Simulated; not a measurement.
# The cost of calculations on Sn2Si

Sn2Si has 3 atoms, and is taken here with a charge of −1 and with spin multiplicity 4, which need not be its ground state. A run at the CCSD(T)/def2-TZVPPD level (160 basis functions) finished in 28 s, on 4 threads of an Intel Xeon 6975P-C (Granite Rapids), building on an earlier run. Every run below took under a minute.

Neighbour distances: Sn–Sn 3.08 Å, Sn–Si 2.55 Å. Single points, computed with an electronic-structure code. Settings: unrestricted; no search from other starts; core potential; started from an earlier run. Each run used 4 threads of an Intel Xeon 6975P-C (Granite Rapids).

| Method | Basis | Energy (hartree) | Correlation energy (hartree) | Wall time | Notes |
| --- | --- | --- | --- | --- | --- |
| BLYP-D4 | def2-TZVPD (155 functions) | −718.04287 | – | 1.6 s |  |
| PBE-D4 | def2-TZVPD (155 functions) | −717.99420 | – | 1.4 s |  |
| r²SCAN-D4 | def2-TZVPD (155 functions) | −718.26796 | – | 6.0 s |  |
| HF | def2-TZVPD (155 functions) | −715.65750 | – | 4.0 s |  |
| B3LYP-D4 | def2-TZVPD (155 functions) | −718.29869 | – | 4.3 s |  |
| PBE0-D4 | def2-TZVPD (155 functions) | −718.02587 | – | 4.2 s |  |
| ωB97X-V | def2-TZVPD (155 functions) | −718.00705 | – | 12 s |  |
| B2PLYP | def2-TZVPD (155 functions) | −717.58764 | – | 4.1 s | 13 frozen orbitals |
| MP2 | def2-TZVPD (155 functions) | −716.35419 | −0.69668 | 2.5 s | 13 frozen orbitals |
| RPA@PBE | def2-TZVPD (155 functions) | −716.62342 | −1.01984 | 2.7 s | 13 frozen orbitals |
| CCSD(T) | def2-TZVPPD (160 functions) | −716.38831 | −0.73072 | 28 s | 13 frozen orbitals |

No ratio to PBE-D4/def2-TZVPD is drawn for the higher levels, because of different settings or a start from an earlier run. The highest filled level lies above zero in at least one run, where the extra charge is then held only by the finite basis. ⟨S²⟩ of the unrestricted determinant reaches 4.32, against 3.75 for a pure spin state. The T1 diagnostic reaches 0.052, so coupled cluster is less dependable here than usual.

The CCSD(T)/def2-TZVPPD run was launched with `dft run in.yaml --threads 4 --pin off --events-out ev --progress --plain --max-ram 3916MiB`.

Times are wall-clock times, each measured once on a shared host, where other jobs can slow it. The program was a development build of December 2026, and later builds may differ in speed. Results belong to these settings; their convergence is not shown here.
